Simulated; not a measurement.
# How long does PBE0 take for GeH5O2F?

GeH5O2F has 9 atoms, and is taken here as neutral and with spin multiplicity 1. A geometry optimisation at the PBE0/def2-SVP level (99 basis functions) needed 17 s, on 2 threads of an Arm Neoverse V2. Every run below took under a minute.

Neighbour distances at the start: Ge–F 1.72 Å, Ge–O 1.77 Å, Ge–H 1.52 to 1.53 Å, O–H 0.96 to 0.98 Å. No bond of normal length joins GeH3OF and H2O, which come within 2.12 Å. Geometry optimisation, run with an electronic-structure code. Settings: def2-SVP (99 functions). PBE0 took 17 s on 2 threads of an Arm Neoverse V2. Result: energy −2329.37496 hartree, dipole 2.62 D.

Neighbour distances at the start: Ge–F 1.74 Å, Ge–O 1.78 Å, Ge–H 1.54 Å, O–H 0.97 to 0.98 Å. No bond of normal length joins GeH3OF and H2O, which come within 1.87 Å. Geometry optimisation, computed with an electronic-structure code. Settings: def2-SVP (99 functions). B3LYP took 24 s on 2 threads of an Arm Neoverse V2. Result: energy −2329.93790 hartree, dipole 3.71 D.

The PBE0 run was launched with `dft run input.yaml --threads 2 --pin off --max-ram 3072MiB --backend cpu --events-out ev --progress --plain --runs-dir out`.

Each time is the wall time of a single run on a host shared with other jobs, which makes it rough. The times of the program are those of a development build of December 2026. Unless noted, its times include a search for a lower state from other starts. Results belong to these settings; their convergence is not shown here.
